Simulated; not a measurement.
# Timings for SnPH5OCl2: HF and PBE0

SnPH5OCl2 has 10 atoms, and is taken here as neutral and with spin multiplicity 1. A geometry optimisation at the PBE0/def2-SVP level (119 basis functions) took 25 s, on 4 threads of an AMD EPYC 9R45 (Zen 5). Every run below took under a minute.

Neighbour distances at the start include: Sn–Cl 2.33 to 2.34 Å, Sn–O 1.96 Å, Sn–H 1.70 Å, P–H 1.42 to 1.43 Å. No bond of normal length joins SnH2OCl2 and PH3, which come within 2.02 Å. Geometry optimisation, run with an electronic-structure code. Settings: def2-SVP (119 functions); core potential. PBE0 took 25 s on 4 threads of an AMD EPYC 9R45 (Zen 5). Result: energy −1553.39274 hartree, dipole 1.19 D.

Neighbour distances at the start include: Sn–Cl 2.33 Å, Sn–O 1.95 Å, Sn–H 1.69 Å, P–H 1.41 to 1.42 Å. No bond of normal length joins SnH2OCl2 and PH3, which come within 2.23 Å. Geometry optimisation, computed with an electronic-structure code. Settings: def2-SVP (119 functions); core potential. HF took 58 s on 2 threads of an Arm Neoverse V1. Result: energy −1550.48968 hartree, dipole 1.05 D.

The PBE0 run was launched with `dft run input.yaml --threads 4 --pin off --max-ram 5120MiB --backend cpu --events-out ev --progress --plain --runs-dir out`.

Each time is the wall time of a single run on a host shared with other jobs, which makes it rough. The times of the program are those of a development build of December 2026. Unless noted, its times include a search for a lower state from other starts. Results belong to these settings; their convergence is not shown here.
